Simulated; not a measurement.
# Timings for CH3ClMoOS2: LDA, CCSD(T) and more

CH3ClMoOS2 (SMILES C[O][Mo](=[S])(=[S])[Cl]) has 9 atoms, and is taken here as neutral and with spin multiplicity 1. A run at the CCSD(T)/def2-TZVPP level (286 basis functions) took 3.4 min, on 4 threads of an AMD EPYC 9R45 (Zen 5). Every run below took under five minutes.

Neighbour distances include: Mo–Cl 2.25 Å, Mo–S 2.09 to 2.10 Å, Mo–O 1.82 Å, C–O 1.41 Å. Single points, run with an electronic-structure code. Settings: core potential. Hardware for each run: 4 threads of an AMD EPYC 9R45 (Zen 5).

| Method | Basis | Energy (hartree) | Correlation energy (hartree) | HOMO–LUMO gap (eV) | Dipole (D) | Wall time | Notes |
| --- | --- | --- | --- | --- | --- | --- | --- |
| LDA | def2-TZVPP (286 functions) | −1434.99357 | – | 2.40 | – | 1.0 s |  |
| revPBE-D4 | def2-TZVPP (286 functions) | −1440.04667 | – | 2.43 | – | 1.4 s |  |
| B97M-V | def2-TZVPP (286 functions) | −1439.87275 | – | 2.76 | – | 5.5 s |  |
| r²SCAN-D4 | def2-TZVPP (286 functions) | −1440.11788 | – | 2.66 | 3.45 | 3.4 s | also forces |
| HSE06-D4 | def2-TZVPP (286 functions) | −1439.61004 | – | 3.38 | – | 2.7 s |  |
| PBE0-D4 | def2-TZVPP (286 functions) | −1439.63790 | – | 4.13 | – | 2.5 s |  |
| r²SCANh-D4 | def2-TZVPP (286 functions) | −1440.07229 | – | 3.31 | – | 3.4 s |  |
| B2PLYP | def2-TZVPP (286 functions) | −1439.67030 | – | – | – | 4.3 s | 17 frozen orbitals |
| MP2 | def2-QZVPP (495 functions) | −1438.50895 | −1.71540 | – | – | 23 s | 17 frozen orbitals |
| RPA@PBE | def2-TZVPP (286 functions) | −1438.97173 | −2.31835 | – | – | 3.8 s | 17 frozen orbitals |
| CCSD(T) | def2-TZVPP (286 functions) | −1438.38176 | −1.63378 | – | – | 3.4 min | 17 frozen orbitals |

With matching settings and hardware, B2PLYP/def2-TZVPP took about 4.3 times as long as LDA/def2-TZVPP, RPA@PBE/def2-TZVPP about 3.8 times and CCSD(T)/def2-TZVPP about 200 times. No ratio to LDA/def2-TZVPP is drawn for r²SCAN-D4/def2-TZVPP or MP2/def2-QZVPP, since the runs differ in settings.

The CCSD(T)/def2-TZVPP run was launched with `dft run in.yaml --threads 4 --pin off --events-out ev --progress --plain --max-ram 11315MiB`.

Each time is the wall time of a single run on a shared host, where other jobs can slow it. The program was a development build of December 2026, and later builds may differ in speed. Unless noted, its times include a search for a lower state from other starts. The results hold for the settings shown, and need not be converged.
